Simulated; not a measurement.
What PBE and PBE0 cost for C2H7GaO

C2H7GaO has 11 atoms, and is taken here as neutral and with spin multiplicity 3, which need not be its ground state. A run at the PBE0-D4/def2-TZVP level (183 basis functions) needed 35 s, on 4 threads of an Intel Xeon at 2.5 GHz. Every run below took under a minute.

Neighbour distances include: Ga–O 1.79 Å, C–O 1.41 Å, C–C 1.52 Å, Ga–H 1.55 to 1.56 Å. Single points, computed with an electronic-structure code. Settings: def2-TZVP (183 functions); unrestricted; no search from other starts. Each run used 4 threads of an Intel Xeon at 2.5 GHz.

Method     Energy (hartree)  Wall time  Notes
PBE-D4     −2079.90958       14 s       started from an earlier run
r²SCAN-D4  −2080.29334       29 s       started from an earlier run
PBE0-D4    −2079.95022       35 s

No ratio to PBE-D4 is drawn for r²SCAN-D4 or PBE0-D4, because of different settings or a start from an earlier run.

The PBE0-D4 run was launched with:
    dft run in.yaml --threads 4 --pin off --events-out ev --progress --plain --max-ram 3916MiB

Times are wall-clock times, each measured once on a shared host, where other jobs can slow it. The program was a development build of December 2026, and later builds may differ in speed. The results hold for the settings shown, and need not be converged.
